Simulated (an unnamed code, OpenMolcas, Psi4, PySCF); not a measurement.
# The cost of calculations on BiCl3

BiCl3 (SMILES [Cl][Bi]([Cl])[Cl]) has 4 atoms, and is taken here as neutral and with spin multiplicity 3, which need not be its ground state. A run at the CCSD(T)/def2-SVP level (80 basis functions) needed 2.0 min in the unnamed code, on 1 thread of an Arm Neoverse V1.

Neighbour distances: Bi–Cl 2.42 Å. Single points, computed with the unnamed code. Settings: def2-SVP (80 functions); unrestricted; core potential. Each run used 1 thread of an Arm Neoverse V1.

| Method | Energy (hartree) | Correlation energy (hartree) | Wall time | Notes |
| --- | --- | --- | --- | --- |
| PBE | −1594.21516 | – | 50 s |  |
| revPBE | −1594.57160 | – | 42 s |  |
| HF | −1591.55119 | – | 36 s |  |
| B3LYP | −1594.85335 | – | 2.7 min |  |
| HSE06 | −1594.26706 | – | 1.8 min |  |
| PBE0 | −1594.29019 | – | 94 s |  |
| PBE-QIDH | −1593.62690 | – | 45 s | 19 frozen orbitals |
| MP2 | −1592.03884 | −0.48765 | 37 s | 19 frozen orbitals |
| RPA@PBE | −1592.32137 | −0.83605 | 99 s | 19 frozen orbitals |
| CCSD(T) | −1592.09766 | −0.54646 | 2.0 min | 19 frozen orbitals |

No ratio to PBE is drawn for the higher levels, because of different settings or searches for a lower state. MP2 gives 89 % of the correlation energy of CCSD(T).

The geometry is the same as above. Single points, run with Psi4 1.11. Settings: def2-SVP (80 functions); unrestricted; core potential.

| Method | Energy (hartree) | Correlation energy (hartree) | Dipole (D) | Notes |
| --- | --- | --- | --- | --- |
| PBE | −1594.21516 | – | 1.89 |  |
| r²SCAN | −1594.76357 | – | 2.30 | also forces |
| HF | −1591.54056 | – | 3.45 | also forces |
| PBE0 | −1594.28933 | – | 2.42 |  |
| B2PLYP | −1593.96259 | – | – | 19 frozen orbitals; density fitting for correlation |
| MP2 | −1592.03488 | −0.49431 | – | 19 frozen orbitals |
| MP3 | −1592.07230 | −0.53174 | – | 19 frozen orbitals |
| CCSD(T) | −1592.09490 | −0.55434 | – | 19 frozen orbitals |

No ratio to PBE is drawn for the higher levels, since the runs differ in hardware or settings. MP2 gives 89 % of the correlation energy of CCSD(T).

The geometry is the same as above. Single points, computed with PySCF 2.14.0. Settings: def2-SVP (80 functions); unrestricted; core potential.

| Method | Energy (hartree) | Correlation energy (hartree) | Dipole (D) | Notes |
| --- | --- | --- | --- | --- |
| PBE | −1594.21515 | – | 1.89 |  |
| r²SCAN | −1594.76349 | – | 2.30 |  |
| PBE0 | −1594.28933 | – | 2.42 |  |
| B2PLYP | −1593.96253 | – | – | 19 frozen orbitals |
| CCSD(T) | −1592.09490 | −0.55434 | – | 19 frozen orbitals |

The geometry is the same as above. Single points, computed with OpenMolcas 26.06. Settings: def2-SVP (80 functions); core potential. Each one ran with 1 thread of an Arm Neoverse V2.

| Method | Energy (hartree) | Dipole (D) | Notes |
| --- | --- | --- | --- |
| PBE | −1594.21516 | 1.89 | unrestricted |
| r²SCAN | −1594.76342 | 2.30 | unrestricted |
| HF | −1591.54056 | 3.45 | unrestricted |
| B3LYP | −1594.85321 | 2.18 | unrestricted |
| CCSD(T) | −1592.09525 | – | 19 frozen orbitals; restricted open-shell |

The CCSD(T) (unnamed code) run was launched with `dft run job.yaml --threads 1 --pin off --max-ram 3480MiB --events-out events.jsonl --progress --plain --runs-dir runs`.

Times are wall-clock times, each measured once on a shared host, where other jobs can slow it. The times of the unnamed code are those of a development build of December 2026. Unless noted, its times include a search for a lower state from other starts. Results belong to these settings; their convergence is not shown here.
